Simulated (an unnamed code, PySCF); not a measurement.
# ZnO at 2 levels of theory: results, times and hardware

ZnO (SMILES [O]=[Zn]) has 2 atoms, and is taken here as neutral and with spin multiplicity 1. A geometry optimisation at the PBE0/def2-TZVP level (79 basis functions) finished in 3.4 s in the unnamed code, on 1 thread of an AMD EPYC 9R45 (Zen 5).

Neighbour distances: Zn–O 1.69 Å. TDDFT calculation with polarisability, run with PySCF 2.14.0 (with in-house routines). Settings: def2-SVPD (57 functions); density fitting; continuum solvent, acetonitrile; CAM-B3LYP (6 singlets). Result: lowest singlet excitation 2.84 eV, HOMO–LUMO gap 6.73 eV.

Neighbour distances at the start: Zn–O 1.88 Å. Geometry optimisation, run with the unnamed code. Settings: def2-TZVP (79 functions). PBE0 took 3.4 s on 1 thread of an AMD EPYC 9R45 (Zen 5). Result: energy −1854.20535 hartree, dipole 5.82 D.

The PBE0/def2-TZVP run was launched with `dft run in.yaml --threads 1 --pin off --events-out ev --progress --plain --max-ram 2176MiB`.

Times are wall-clock times, each measured once on a host shared with other jobs, which makes it rough. The times of the unnamed code are those of a development build of December 2026. Unless noted, its times include a search for a lower state from other starts. Results belong to these settings; their convergence is not shown here.
